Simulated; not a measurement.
# The cost of calculations on Ga16CN15H

The system is a supercell of composition Ga16CN15H. A run at the HSE06 level (33 atoms, 1×1×1 shifted k mesh) took 33 s, on 8 threads of an AMD EPYC 7R43 (Zen 3), building on an earlier run. Every run below took under a minute.

Cell: 33 atoms, edges of 6.437, 6.437 and 10.487 Å, angles of 90°, 90° and 120°, 11.40 Å³ per atom. Single points with forces, run with an electronic-structure code. Settings: a 1×1×1 shifted k mesh; no spin polarisation. Each one ran with 8 threads of an AMD EPYC 7R43 (Zen 3).

| Method | Basis | Gap (eV) | Largest force (eV/Å) | Wall time | Notes |
| --- | --- | --- | --- | --- | --- |
| LDA | PAW (an earlier set), 420 eV | 4.29 | 0.305 | 3.1 s |  |
| PBE | PAW (an earlier set), 550 eV | 4.32 | 0.026 | 3.6 s |  |
| r²SCAN | PAW (an earlier set), 500 eV | 4.80 | 0.257 | 4.9 s |  |
| HSE06 | PAW (an earlier set), 420 eV | 5.76 | 0.195 | 33 s | started from an earlier run; also populations and analysis of states |

No ratio to PBE is drawn for r²SCAN or HSE06, since the runs differ in settings. From LDA to HSE06 the gap goes from 4.29 to 5.76 eV. At one k point in this cell, the results of HSE06 may be off.

The HSE06 run was launched with `dft run input.yaml --threads 8 --pin off --max-ram 19783MiB --backend cpu --events-out ev --progress --plain --runs-dir out`.

Each time is the wall time of a single run on a shared host, where other jobs can slow it. The times of the program are those of a development build of December 2026. Gaps lie between the cell's highest filled and lowest empty level on the k mesh. The 1×1×1 mesh is coarse, and a denser one would cost more. The results hold for the settings shown, and need not be converged.
